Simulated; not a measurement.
# Timings for Li4MoO5: PBEsol and r²SCAN

The system is a crystal of composition Li4MoO5. A relaxation of cell and atoms at the r²SCAN+rVV10 level (10 atoms, 10×10×10 k mesh) took 89 s, on 4 threads of an Arm Neoverse V1.

Starting cell: 10 atoms, space group R-3m, edges of 13.511 Å, angles of 11.7°, 8.74 Å³ per atom. Relaxation of cell and atoms, computed with an electronic-structure code. Settings: plane waves to 500 eV with PAW; a 10×10×10 k mesh; no spin polarisation. r²SCAN+rVV10 took 89 s on 4 threads of an Arm Neoverse V1. Result: relaxed volume 8.75 Å³/atom, no gap.

Starting cell: 10 atoms, space group R-3m, edges of 12.059 Å, angles of 13.9°, 8.76 Å³ per atom. Relaxation of cell and atoms, computed with an electronic-structure code. Settings: plane waves to 420 eV with PAW; an 8×8×8 k mesh; no spin polarisation. PBEsol took 33 s on 4 threads of an Arm Neoverse V2. Result: relaxed volume 8.74 Å³/atom, no gap.

The r²SCAN+rVV10 run was launched with `dft run input.yaml --threads 4 --pin off --max-ram 4608MiB --backend cpu --events-out ev --progress --plain --runs-dir out`.

Each time is the wall time of a single run on a host shared with other jobs, which makes it rough. The program was a development build of December 2026, and later builds may differ in speed. Results belong to these settings; their convergence is not shown here.
